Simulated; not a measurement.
# The cost of calculations on C3H7FO

C3H7FO (SMILES CCOCF) has 12 atoms, and is taken here as neutral and with spin multiplicity 1. A run at the CCSD(T)/def2-TZVPP level (253 basis functions) finished in 2.2 min, on 4 threads of an Arm Neoverse V2.

Neighbour distances: C–F 1.38 Å, C–O 1.36 to 1.42 Å, C–C 1.51 Å, C–H 1.09 to 1.10 Å. Single points, run with an electronic-structure code. Hardware for each run: 4 threads of an Arm Neoverse V2.

| Method | Basis | Energy (hartree) | Correlation energy (hartree) | HOMO–LUMO gap (eV) | Dipole (D) | Wall time | Notes |
| --- | --- | --- | --- | --- | --- | --- | --- |
| BLYP-D4 | def2-TZVPP (253 functions) | −293.63942 | – | 7.23 | – | 1.4 s |  |
| revPBE-D4 | def2-TZVPP (253 functions) | −293.63846 | – | 7.33 | – | 1.4 s |  |
| B97M-V | def2-TZVPP (253 functions) | −293.65311 | – | 7.99 | – | 6.5 s |  |
| r²SCAN-D4 | def2-TZVPP (253 functions) | −293.56044 | – | 8.47 | 1.71 | 3.3 s | also forces |
| CAM-B3LYP-D4 | def2-TZVPP (253 functions) | −293.60608 | – | 11.96 | – | 2.2 s |  |
| HSE06-D4 | def2-TZVPP (253 functions) | −293.38109 | – | 8.95 | – | 2.0 s |  |
| PBE0-D4 | def2-TZVPP (253 functions) | −293.39621 | – | 9.73 | – | 1.9 s |  |
| B2PLYP | def2-TZVPP (253 functions) | −293.49721 | – | – | – | 3.6 s | 5 frozen orbitals |
| MP2 | def2-QZVPP (495 functions) | −293.19120 | −1.08275 | – | – | 17 s | 5 frozen orbitals |
| RPA@PBE | def2-TZVPP (253 functions) | −293.64905 | −1.61124 | – | – | 3.9 s | 5 frozen orbitals |
| CCSD(T) | def2-TZVPP (253 functions) | −293.17414 | −1.07923 | – | – | 2.2 min | 5 frozen orbitals |

On like hardware and at like settings, B2PLYP/def2-TZVPP took about 2.5 times as long as BLYP-D4/def2-TZVPP, RPA@PBE/def2-TZVPP about 2.7 times and CCSD(T)/def2-TZVPP about 92 times. No ratio to BLYP-D4/def2-TZVPP is drawn for r²SCAN-D4/def2-TZVPP or MP2/def2-QZVPP, since the runs differ in settings.

The CCSD(T)/def2-TZVPP run was launched with `dft run in.yaml --threads 4 --pin off --events-out ev --progress --plain --max-ram 10444MiB`.

Times are wall-clock times, each measured once on a shared host, where other jobs can slow it. The times of the program are those of a development build of December 2026. Unless noted, its times include a search for a lower state from other starts. The results hold for the settings shown, and need not be converged.
